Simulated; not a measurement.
What PBE and r²SCAN cost for Cd4TeSe3

The system is a crystal of composition Cd4TeSe3. A run at the r²SCAN level (8 atoms, 6×6×6 k mesh) needed 64 s, on 2 threads of an Arm Neoverse V2. Every run below took under five minutes.

Cell: 8 atoms, space group I-42m, edges of 7.637 Å, angles of 131.8°, 131.8° and 70.6°, 30.35 Å³ per atom. Single points with forces, stress and bands on a path, computed with an electronic-structure code. Settings: a 6×6×6 k mesh; no spin polarisation. Hardware for each run: 2 threads of an Arm Neoverse V2.

Method  Basis        Gap (eV)  Pressure (GPa)  Largest force (eV/Å)  Wall time
PBE     PAW, 420 eV  0.53      1.3             0.015                 31 s
r²SCAN  PAW, 500 eV  1.01      0.0             0.000                 64 s

No ratio is drawn from the two times, since the runs differ in settings.

The r²SCAN run was launched with:
    dft run input.yaml --threads 2 --pin off --max-ram 3686MiB --backend cpu --events-out ev --progress --plain --runs-dir out

Times are wall-clock times, each measured once on a shared host, where other jobs can slow it. The program was a development build of December 2026, and later builds may differ in speed. Gaps are read on the k mesh, which can miss the band edges. Results belong to these settings; their convergence is not shown here.
